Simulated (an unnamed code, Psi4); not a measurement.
What SVWN5 and CCSD(T) cost for CH4ClSi

CH4ClSi (SMILES [SiH3][CH]Cl) has 7 atoms, and is taken here as neutral and with spin multiplicity 2. A run at the CCSD(T)/6-311G level (67 basis functions) took 9.9 s in the unnamed code, on 1 thread of an Arm Neoverse N1.

Neighbour distances: C–Cl 1.69 Å, Si–C 1.86 Å, Si–H 1.46 to 1.47 Å, C–H 1.08 Å. Single points, run with the unnamed code. Each run used 1 thread of an Arm Neoverse N1.

Method   Basis                    Energy (hartree)  Correlation energy (hartree)  Dipole (D)  Wall time  Notes
SVWN5    STO-3G (27 functions)    −778.17152        –                             1.57        3.9 s      unrestricted; also forces
HF       def2-SVP (70 functions)  −788.31243        –                             1.23        4.8 s      unrestricted; also forces
B3LYP    6-31G* (61 functions)    −790.13840        –                             0.96        17 s       unrestricted; also forces
PBE0     def2-SVP (70 functions)  −789.54582        –                             0.80        19 s       unrestricted; also forces
MP2      def2-SVP (70 functions)  −788.66231        −0.34988                      –           1.3 s      11 frozen orbitals; unrestricted; low accuracy setting
CCSD(T)  6-311G (67 functions)    −790.61009        −0.23280                      –           9.9 s      11 frozen orbitals; restricted open-shell; scalar-relativistic; low accuracy setting

No ratio to SVWN5/STO-3G is drawn for the higher levels, since the runs differ in settings.

The geometry is the same as above. Single points, run with Psi4 1.11. Settings: def2-SVPD (103 functions); unrestricted.

Method  Energy (hartree)  Correlation energy (hartree)  Dipole (D)  Notes
r²SCAN  −789.80158        –                             0.96        also forces
HF      −788.32386        –                             1.32
PBE0    −789.55728        –                             0.96
MP2     −788.69552        −0.37166                      –           11 frozen orbitals

No ratio to r²SCAN is drawn for PBE0 or MP2, since the runs differ in hardware or settings.

The CCSD(T)/6-311G run was launched with:
    dft run input.yaml --threads 1 --pin off --max-ram 2610MiB --events-out events.jsonl --progress --plain --runs-dir runs

Times are wall-clock times, each measured once on a shared host, where other jobs can slow it. The unnamed code was a development build of December 2026, and later builds may differ in speed. Unless noted, its times include a search for a lower state from other starts. The results hold for the settings shown, and need not be converged.
